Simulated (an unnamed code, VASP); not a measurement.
# Sc2Si2O7 at 4 levels of theory: results, times and hardware

The system is a crystal of composition Sc2Si2O7. A run at the HSE06 level (11 atoms, 4×4×4 k mesh) took 50 s in the unnamed code, on one NVIDIA H100 GPU and 2 threads of an AMD EPYC 7R13 (Zen 3).

Cell: 11 atoms, space group C2/m, edges of 5.354, 5.354 and 4.688 Å, angles of 97.7°, 97.7° and 105.1°, 11.50 Å³ per atom. Single points with forces, stress and bands on a path, computed with the unnamed code. Settings: no spin polarisation. Each one ran with one NVIDIA H100 GPU and 2 threads of an AMD EPYC 7R13 (Zen 3).

| Method | Basis | k mesh | Gap (eV) | Pressure (GPa) | Largest force (eV/Å) | Wall time | Notes |
| --- | --- | --- | --- | --- | --- | --- | --- |
| PBE | PAW, 420 eV | 6×6×6 | 4.41 | 4.8 | 0.369 | 11 s |  |
| r²SCAN | PAW, 500 eV | 6×6×6 | 4.95 | 0.0 | 0.004 | 7.9 s | also fields on a grid |
| HSE06 | PAW, 420 eV | 4×4×4 | 6.39 | −0.4 | 0.067 | 50 s | also fields on a grid |
| PBE0 | PAW, 420 eV | 4×4×4 | 7.16 | −0.5 | 0.063 | 48 s | also fields on a grid |

No ratio to PBE is drawn for r²SCAN, HSE06 or PBE0, since the runs differ in settings.

Starting cell: 11 atoms, space group C2/m, edges of 5.350, 5.350 and 4.682 Å, angles of 97.7°, 97.7° and 105.2°, 11.47 Å³ per atom. Relaxation of cell and atoms, run with VASP 6.6.1. Settings: plane waves to 600 eV with PAW (O, Sc_sv, Si); a 4×4×4 k mesh; no spin polarisation; r²SCAN with 1 MPI rank on an Intel Xeon Platinum 8488C (Sapphire Rapids). Result: relaxed volume 11.55 Å³/atom, gap 4.94 eV.

r²SCAN includes a first step with PBE.

Each step of the r²SCAN (VASP) run was launched with `mpirun -np 1 vasp_std > vasp.out`.

Times are wall-clock times, each measured once on a host shared with other jobs, which makes it rough. Other jobs may have used the GPU too. The times of the unnamed code are those of a development build of December 2026. Gaps are read on the k mesh, which can miss the band edges. The results hold for the settings shown, and need not be converged.
